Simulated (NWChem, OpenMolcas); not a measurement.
How long does MP2 take for C2H6Si?

C2H6Si has 9 atoms, and is taken here with a charge of +1 and with spin multiplicity 2. A run at the MP2/6-311+G** level (110 basis functions) needed 36 s in NWChem, on 1 thread of an Intel Xeon 6975P-C (Granite Rapids).

Neighbour distances: Si–C 1.86 Å, C–C 1.33 Å, Si–H 1.49 Å, C–H 1.09 Å. Single points, run with OpenMolcas 26.06. Settings: 6-311+G** (110 functions); unrestricted. Each run used 1 thread of an Arm Neoverse V2.

Method  Energy (hartree)
BLYP    −368.89417
PBE     −368.66666
M06-L   −368.92612
r²SCAN  −368.85366
HF      −367.83110
B3LYP   −368.96298
BHLYP   −368.88601
PBE0    −368.70515

The geometry is the same as above. Single points, run with NWChem 7.3.0. Settings: 6-311+G** (110 functions); unrestricted. Each one ran with 1 thread of an Intel Xeon 6975P-C (Granite Rapids).

Method  Energy (hartree)  Correlation energy (hartree)  Wall time  Notes
HF      −367.83110        –                             31 s
B3LYP   −368.96298        –                             34 s
MP2     −368.16605        −0.33494                      36 s       7 frozen orbitals

No ratio to HF is drawn for B3LYP or MP2, since the runs differ in settings.

The MP2 run was launched with:
    nwchem c2h6si.nw > c2h6si.out

Each time is the wall time of a single run on a shared host, where other jobs can slow it. The results hold for the settings shown, and need not be converged.
